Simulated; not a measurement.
Timings for C4H10Cl2GeO2: PBE, RPA@PBE and more

C4H10Cl2GeO2 has 19 atoms, and is taken here as neutral and with spin multiplicity 1. A run at the RPA@PBE/def2-SVP level (202 basis functions) finished in 10 s, on 4 threads of an Arm Neoverse V1, building on an earlier run. Every run below took under a minute.

Neighbour distances include: Ge–Cl 2.15 Å, Ge–O 1.74 Å, C–O 1.42 Å, C–C 1.51 Å. Single points, run with an electronic-structure code. Settings: no search from other starts. Each run used 4 threads of an Arm Neoverse V1.

Method     Basis                      Energy (hartree)  Correlation energy (hartree)  HOMO–LUMO gap (eV)  Dipole (D)  Wall time  Notes
PBE-D4     def2-SVP (202 functions)   −3304.58866       –                             4.97                –           3.4 s      started from an earlier run
r²SCAN-D4  def2-TZVP (368 functions)  −3306.35121       –                             5.51                0.26        16 s       started from an earlier run; also forces
HF         6-31G (127 functions)      −3300.96322       –                             14.82               –           1.7 s
B3LYP-D4   6-31G (127 functions)      −3306.01269       –                             6.37                –           3.6 s
PBE0-D4    def2-SVP (202 functions)   −3304.74974       –                             7.65                –           5.5 s      started from an earlier run
MP2        def2-SVP (202 functions)   −3302.16407       −1.42548                      –                   –           5.5 s      25 frozen orbitals; started from an earlier run
RPA@PBE    def2-SVP (202 functions)   −3302.88890       −2.24420                      –                   –           10 s       25 frozen orbitals; started from an earlier run

At the same numerical settings on the same kind of machine, B3LYP-D4/6-31G took about 2.1 times as long as HF/6-31G. No ratio to HF/6-31G is drawn for PBE0-D4/def2-SVP, MP2/def2-SVP or RPA@PBE/def2-SVP, since the runs differ in settings.

The RPA@PBE/def2-SVP run was launched with:
    dft run in.yaml --threads 4 --pin off --events-out ev --progress --plain --max-ram 6963MiB

Times are wall-clock times, each measured once on a shared host, where other jobs can slow it. The times of the program are those of a development build of December 2026. Results belong to these settings; their convergence is not shown here.
